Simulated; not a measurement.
# The cost of calculations on CBrClFSi

CBrClFSi has 5 atoms, and is taken here with a charge of +1 and with spin multiplicity 1. A run at the r²SCAN-D4/def2-SVP level (96 basis functions) needed 2.7 s, on 1 thread of an Arm Neoverse V2.

Neighbour distances: C–Br 1.83 Å, Si–Cl 2.54 Å, C–Cl 1.63 Å, Si–F 1.58 Å. Single points, run with an electronic-structure code. Each one ran with 1 thread of an Arm Neoverse V2.

| Method | Basis | Energy (hartree) | Wall time | Notes |
| --- | --- | --- | --- | --- |
| r²SCAN-D4 | def2-SVP (96 functions) | −3460.60662 | 2.7 s | no search from other starts |
| HF | STO-3G (46 functions) | −3419.94858 | 0.32 s |  |

No ratio is drawn from the two times, since the runs differ in settings.

The r²SCAN-D4/def2-SVP run was launched with `dft run input.yaml --threads 1 --pin off --max-ram 2610MiB --events-out events.jsonl --progress --plain --runs-dir runs`.

Times are wall-clock times, each measured once on a shared host, where other jobs can slow it. The program was a development build of December 2026, and later builds may differ in speed. Unless noted, its times include a search for a lower state from other starts. The results hold for the settings shown, and need not be converged.
